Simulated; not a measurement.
# Timings for CH2BBr: r²SCAN and PBE0

CH2BBr (SMILES C=BBr) has 5 atoms, and is taken here as neutral and with spin multiplicity 3, which need not be its ground state. A run at the PBE0/def2-TZVPD level (149 basis functions) took 8.4 s, on 1 thread of an Intel Xeon Platinum 8259CL (Cascade Lake).

Neighbour distances: B–Br 1.85 Å, B–C 1.38 Å, C–H 1.09 Å. Single point, run with an electronic-structure code. Settings: def2-TZVPD (149 functions); unrestricted. PBE0 took 8.4 s on 1 thread of an Intel Xeon Platinum 8259CL (Cascade Lake). Result: energy −2637.82397 hartree.

Another geometry was used too. Neighbour distances: B–Br 1.82 Å, B–C 1.38 Å, C–H 1.08 Å. Single point, run with an electronic-structure code. Settings: def2-SVP (70 functions); unrestricted; no search from other starts. r²SCAN-D4 took 2.3 s on 1 thread of an Intel Xeon Platinum 8259CL (Cascade Lake). Result: energy −2637.77638 hartree.

The PBE0/def2-TZVPD run was launched with `dft run input.yaml --threads 1 --pin off --max-ram 2610MiB --events-out events.jsonl --progress --plain --runs-dir runs`.

Times are wall-clock times, each measured once on a host shared with other jobs, which makes it rough. The program was a development build of December 2026, and later builds may differ in speed. Unless noted, its times include a search for a lower state from other starts. The results hold for the settings shown, and need not be converged.
